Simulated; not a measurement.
# What PBE and PBE0 cost for As2Se

As2Se has 3 atoms, and is taken here with a charge of +1 and with spin multiplicity 2. A run at the PBE0-D4/def2-TZVP level (144 basis functions) took 6.0 s, on 4 threads of an Intel Xeon Platinum 8259CL (Cascade Lake), building on an earlier run. Every run below took under ten seconds.

Neighbour distances: As–Se 2.42 Å, As–As 2.21 Å. Single points, computed with an electronic-structure code. Settings: def2-TZVP (144 functions); unrestricted; no search from other starts; started from an earlier run. Each run used 4 threads of an Intel Xeon Platinum 8259CL (Cascade Lake).

| Method | Energy (hartree) | Wall time |
| --- | --- | --- |
| PBE-D4 | −6872.04531 | 2.6 s |
| r²SCAN-D4 | −6873.02786 | 6.0 s |
| PBE0-D4 | −6872.23425 | 6.0 s |

No ratio to PBE-D4 is drawn for r²SCAN-D4 or PBE0-D4, because of a start from an earlier run.

The PBE0-D4 run was launched with `dft run in.yaml --threads 4 --pin off --events-out ev --progress --plain --max-ram 3916MiB`.

Times are wall-clock times, each measured once on a shared host, where other jobs can slow it. The program was a development build of December 2026, and later builds may differ in speed. The results hold for the settings shown, and need not be converged.
